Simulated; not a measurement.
# How long does CCSDT(Q) take for ZrH4?

ZrH4 has 5 atoms, and is taken here with a charge of +1 and with spin multiplicity 4, which need not be its ground state. A run at the CCSDT(Q)/def2-SVP level (51 basis functions) took 47 s, on 1 thread of an Arm Neoverse V1.

Neighbour distances: Zr–H 1.94 Å. Single points, computed with an electronic-structure code. Settings: core potential.

| Method | Basis | Energy (hartree) | Correlation energy (hartree) | Wall time | Hardware | Notes |
| --- | --- | --- | --- | --- | --- | --- |
| PBE | def2-SVP (51 functions) | −49.00242 | – | 16 s | 1 thread, Arm Neoverse V1 | unrestricted |
| r²SCAN | def2-SVP (51 functions) | −49.02743 | – | 26 s | 1 thread, Arm Neoverse V1 | unrestricted |
| HF | def2-SVP (51 functions) | −48.46044 | – | 1.1 s | 1 thread, Arm Neoverse V1 | unrestricted |
| B3LYP | def2-SVP (51 functions) | −49.02517 | – | 5.5 s | 1 thread, Arm Neoverse V1 | unrestricted |
| PBE0 | def2-SVP (51 functions) | −48.98828 | – | 5.5 s | 1 thread, Arm Neoverse V1 | unrestricted |
| ωB97M-V | def2-SVP (51 functions) | −48.89146 | – | 33 s | 1 thread, Arm Neoverse V1 | unrestricted |
| B2PLYP | def2-SVP (51 functions) | −48.82619 | – | 5.5 s | 1 thread, Arm Neoverse V1 | 4 frozen orbitals; unrestricted |
| MP2 | def2-SVP (51 functions) | −48.54588 | −0.08544 | 3.2 s | 1 thread, Arm Neoverse V1 | 4 frozen orbitals; unrestricted |
| RPA@PBE | def2-SVP (51 functions) | −48.66351 | −0.21490 | 20 s | 1 thread, Arm Neoverse V1 | 4 frozen orbitals; unrestricted |
| CCSD(T) | def2-SVP (51 functions) | −48.57160 | −0.11116 | 13 s | 1 thread, Arm Neoverse V1 | 4 frozen orbitals; unrestricted |
| CCSD(T) | def2-TZVPP (112 functions) | −48.60945 | −0.12931 | 27 s | 1 × NVIDIA H100 + 2 threads, AMD EPYC 7R13 (Zen 3) | 4 frozen orbitals; unrestricted; also forces |
| CCSDT | def2-SVP (51 functions) | −48.56916 | −0.11319 | 46 s | 1 thread, Arm Neoverse V1 | 4 frozen orbitals; restricted open-shell |
| CCSDT(Q) | def2-SVP (51 functions) | −48.57209 | −0.11165 | 47 s | 1 thread, Arm Neoverse V1 | 4 frozen orbitals; unrestricted |

No ratio to PBE/def2-SVP is drawn for the higher levels, because of different hardware or settings or searches for a lower state. CCSDT(Q)/def2-SVP lies 0.49 millihartree below CCSD(T)/def2-SVP.

The CCSDT(Q)/def2-SVP run was launched with `dft run in.yaml --threads 1 --pin off --events-out ev --progress --plain --max-ram 2393MiB`.

Times are wall-clock times, each measured once on a host shared with other jobs, which makes it rough. Other jobs may have used the GPU too. The times of the program are those of a development build of December 2026. Unless noted, its times include a search for a lower state from other starts. Results belong to these settings; their convergence is not shown here.
